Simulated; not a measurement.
# The cost of calculations on K8Ta7WO24

The system is a supercell of composition K8Ta7WO24 with a charge of +1 per cell. A run at the HSE06 level (40 atoms, 1×1×1 shifted k mesh) finished in 13 s, on one NVIDIA H100 GPU and 2 threads of an AMD EPYC 7R13 (Zen 3). Every run below took under a minute.

Cell: 40 atoms, edges of 7.971 Å, angles of 90°, 12.66 Å³ per atom. Single point with forces, populations and analysis of states, computed with an electronic-structure code. Settings: plane waves to 420 eV with PAW; a 1×1×1 shifted k mesh; no spin polarisation; symmetry off. HSE06 took 13 s on one NVIDIA H100 GPU and 2 threads of an AMD EPYC 7R13 (Zen 3). Result: gap 3.96 eV, largest force 0.516 eV/Å.

The forces show that the atoms are well away from equilibrium.

Starting cell: 40 atoms, edges of 7.971 Å, angles of 90°, 12.66 Å³ per atom. Its atoms' positions may differ from those above. Relaxation of the atoms, computed with an electronic-structure code. Further output: populations. Settings: plane waves to 420 eV with PAW; a 1×1×1 shifted k mesh; no spin polarisation; symmetry off. PBEsol took 14 s on one NVIDIA H100 GPU and 2 threads of an AMD EPYC 7R13 (Zen 3). Result: gap 2.57 eV.

The HSE06 run was launched with `dft run in.yaml --threads 2 --pin off --max-ram 20900MiB --runs-dir r --events-out ev --progress --plain --backend cuda --devices 0, --max-vram 18GiB`.

Each time is the wall time of a single run on a host shared with other jobs, which makes it rough. Other jobs may have used the GPU too. The program was a development build of December 2026, and later builds may differ in speed. Gaps lie between the cell's highest filled and lowest empty level on the k mesh. The 1×1×1 mesh is coarse, and a denser one would cost more. Results belong to these settings; their convergence is not shown here.
